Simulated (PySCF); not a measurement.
How long does PBE0 take for C4H5F3O?

C4H5F3O (SMILES FC(F)C1(F)CCO1) has 13 atoms, and is taken here as neutral and with spin multiplicity 1. A TDDFT calculation at the PBE0/def2-SVPD level (212 basis functions) needed 34 s in PySCF, on 1 thread of an Arm Neoverse V1. Every run below took under a minute.

Neighbour distances: C–F 1.35 to 1.37 Å, C–O 1.39 to 1.44 Å, C–C 1.53 to 1.54 Å, C–H 1.09 to 1.10 Å. TDDFT calculations with polarisability, run with PySCF 2.14.0 (with in-house routines). Settings: def2-SVPD (212 functions); density fitting. Each one ran with 1 thread of an Arm Neoverse V1.

Method  Lowest singlet excitation (eV)  HOMO–LUMO gap (eV)  Wall time  Notes
BP86    7.26                            7.15                35 s       1 singlet and 2 triplets
PBE0    8.06                            9.31                34 s       6 singlets and 2 triplets

No ratio is drawn from the two times, since the runs differ in settings.

Each time is the wall time of a single run on a shared host, where other jobs can slow it. Results belong to these settings; their convergence is not shown here.
